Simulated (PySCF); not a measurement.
# How long does PBE0 take for C5H7NSe?

C5H7NSe (SMILES C=NC1=CCC[Se]1) has 14 atoms, and is taken here as neutral and with spin multiplicity 1. An NMR calculation at the PBE0/def2-SVPD level (217 basis functions) needed 28 s in PySCF, on 1 thread of an AMD EPYC 7B13 (Zen 3). Every run below took under a minute.

Neighbour distances: C–Se 1.97 to 1.98 Å, C–N 1.26 to 1.35 Å, C–C 1.34 to 1.53 Å, C–H 1.08 to 1.10 Å. NMR calculations, run with PySCF 2.14.0 (with in-house routines). Settings: density fitting. Each one ran with 1 thread of an AMD EPYC 7B13 (Zen 3).
- LC-ωPBE (pcSseg-1, 178 functions): 41 s; mean C shielding 84.7 ppm, mean H shielding 27.14 ppm, HOMO–LUMO gap 9.30 eV
- PBE0 (def2-SVPD, 217 functions): 28 s; mean C shielding 94.6 ppm, mean H shielding 27.08 ppm, HOMO–LUMO gap 4.49 eV

No ratio is drawn from the two times, since the runs differ in settings.

Times are wall-clock times, each measured once on a shared host, where other jobs can slow it. Results belong to these settings; their convergence is not shown here.
